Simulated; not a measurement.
# How long does HSE06 take for Ag16In15S32?

The system is a supercell of composition Ag16In15S32 with a charge of −3 per cell. A run at the HSE06 level (63 atoms, 1×1×1 shifted k mesh) finished in 29 s, on one NVIDIA GB200 GPU and 8 threads of an Arm Neoverse V2. Every run below took under a minute.

Cell: 63 atoms, edges of 11.606, 11.606 and 11.327 Å, angles of 90°, 24.22 Å³ per atom. Single point with forces, populations and analysis of states, run with an electronic-structure code. Settings: plane waves to 420 eV with PAW; a 1×1×1 shifted k mesh; no spin polarisation; symmetry off. HSE06 took 29 s on one NVIDIA GB200 GPU and 8 threads of an Arm Neoverse V2. Result: gap 2.09 eV, largest force 0.474 eV/Å.

Starting cell: 63 atoms, edges of 11.606, 11.606 and 11.327 Å, angles of 90°, 24.22 Å³ per atom. Its atoms' positions may differ from those above. Relaxation of the atoms, run with an electronic-structure code. Further output: populations. Settings: plane waves to 420 eV with PAW; a 1×1×1 shifted k mesh; no spin polarisation; symmetry off. PBEsol took 5.2 s on one NVIDIA GB200 GPU and 8 threads of an Arm Neoverse V2. Result: gap 1.14 eV.

The HSE06 run was launched with `dft run in.yaml --threads 8 --pin off --max-ram 118750MiB --runs-dir r --events-out ev --progress --plain --backend cuda --devices 0, --max-vram 170GiB`.

Times are wall-clock times, each measured once on a host shared with other jobs, which makes it rough. Other jobs may have used the GPU too. The program was a development build of December 2026, and later builds may differ in speed. Gaps lie between the cell's highest filled and lowest empty level on the k mesh. The results hold for the settings shown, and need not be converged.
